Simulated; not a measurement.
How long does CCSD(T) take for C7H4N2?

C7H4N2 (SMILES C#Cc1cncn1C#C) has 13 atoms, and is taken here as neutral and with spin multiplicity 1. A run at the CCSD(T)/def2-SVP level (146 basis functions) finished in 94 s, on 2 threads of an Arm Neoverse V1.

Neighbour distances: C–N 1.31 to 1.41 Å, C–C 1.21 to 1.41 Å, C–H 1.07 to 1.09 Å. Single points, computed with an electronic-structure code. Each one ran with 2 threads of an Arm Neoverse V1.

Method   Basis                       Energy (hartree)  Correlation energy (hartree)  Wall time  Notes
MP2      def2-TZVPP (335 functions)  −377.73782        −1.45914                      24 s       9 frozen orbitals
CCSD(T)  def2-SVP (146 functions)    −377.15081        −1.29196                      94 s       9 frozen orbitals

No ratio is drawn from the two times, since the runs differ in settings.

Another geometry was used too. Neighbour distances: C–N 1.30 to 1.38 Å, C–C 1.20 to 1.40 Å, C–H 1.05 to 1.07 Å. Single point, run with an electronic-structure code. Settings: def2-SVP (146 functions); no search from other starts. r²SCAN-D4 took 4.5 s on 2 threads of an Arm Neoverse V1. Result: energy −377.99410 hartree, HOMO–LUMO gap 4.11 eV.

The CCSD(T)/def2-SVP run was launched with:
    dft run input.yaml --threads 2 --pin off --max-ram 5220MiB --events-out events.jsonl --progress --plain --runs-dir runs

Times are wall-clock times, each measured once on a shared host, where other jobs can slow it. The program was a development build of December 2026, and later builds may differ in speed. Unless noted, its times include a search for a lower state from other starts. The results hold for the settings shown, and need not be converged.
